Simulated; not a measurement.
# Timings for C3HF3: HF and r²SCAN

C3HF3 (SMILES F.F[C][C][C]F) has 7 atoms, and is taken here as neutral and with spin multiplicity 1. A run at the r²SCAN-D4/def2-SVP level (89 basis functions) took 5.1 s, on 1 thread of an AMD EPYC (Zen 3).

Neighbour distances: C–F 1.27 to 1.31 Å, C–C 1.22 to 1.37 Å, F–H 0.97 Å. No bond of normal length joins C3F2 and HF, which come within 1.75 Å. Single points, run with an electronic-structure code. Each run used 1 thread of an AMD EPYC (Zen 3).

| Method | Basis | Energy (hartree) | Wall time | Notes |
| --- | --- | --- | --- | --- |
| r²SCAN-D4 | def2-SVP (89 functions) | −413.71368 | 5.1 s | no search from other starts |
| HF | STO-3G (31 functions) | −406.63578 | 1.1 s |  |

No ratio is drawn from the two times, since the runs differ in settings.

The r²SCAN-D4/def2-SVP run was launched with `dft run input.yaml --threads 1 --pin off --max-ram 2610MiB --events-out events.jsonl --progress --plain --runs-dir runs`.

Times are wall-clock times, each measured once on a shared host, where other jobs can slow it. The program was a development build of December 2026, and later builds may differ in speed. Unless noted, its times include a search for a lower state from other starts. Results belong to these settings; their convergence is not shown here.
